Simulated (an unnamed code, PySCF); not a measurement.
# Timings for C5H9AlO: r²SCAN, CCSD(T) and more

C5H9AlO has 16 atoms, and is taken here as neutral and with spin multiplicity 1. A run at the CCSD(T)/def2-SVP level (147 basis functions) finished in 83 s in the unnamed code, on 2 threads of an Intel Xeon at 2.5 GHz (Skylake/Cascade Lake).

Neighbour distances include: Al–O 1.73 Å, Al–C 1.94 Å, C–O 1.34 Å, C–C 1.35 to 1.45 Å. Single points, run with the unnamed code. Each one ran with 2 threads of an Intel Xeon at 2.5 GHz (Skylake/Cascade Lake).

| Method | Basis | Energy (hartree) | Correlation energy (hartree) | Wall time | Notes |
| --- | --- | --- | --- | --- | --- |
| MP2 | def2-TZVPP (354 functions) | −512.61888 | −1.13511 | 45 s | 11 frozen orbitals |
| CCSD(T) | def2-SVP (147 functions) | −512.11498 | −1.02243 | 83 s | 11 frozen orbitals |

No cost ratio is given, since the runs differ in settings.

Another geometry was used too. Neighbour distances include: Al–O 1.66 Å, Al–C 1.99 Å, C–O 1.34 Å, C–C 1.33 to 1.44 Å. NMR calculation with field gradients, computed with PySCF 2.14.0 (with in-house routines). Settings: pcSseg-1 (171 functions); density fitting; PBE0. Result: mean C shielding 82.5 ppm, mean H shielding 27.86 ppm, HOMO–LUMO gap 5.07 eV.

Neighbour distances include: Al–O 1.66 Å, Al–C 1.99 Å, C–O 1.34 Å, C–C 1.33 to 1.44 Å. Single point, run with the unnamed code. Settings: def2-SVP (147 functions); no search from other starts. r²SCAN-D4 took 8.8 s on 2 threads of an Intel Xeon at 2.5 GHz (Skylake/Cascade Lake). Result: energy −513.14137 hartree, HOMO–LUMO gap 3.75 eV.

The CCSD(T)/def2-SVP run was launched with `dft run input.yaml --threads 2 --pin off --max-ram 5220MiB --events-out events.jsonl --progress --plain --runs-dir runs`.

Each time is the wall time of a single run on a shared host, where other jobs can slow it. The unnamed code was a development build of December 2026, and later builds may differ in speed. Unless noted, its times include a search for a lower state from other starts. The results hold for the settings shown, and need not be converged.
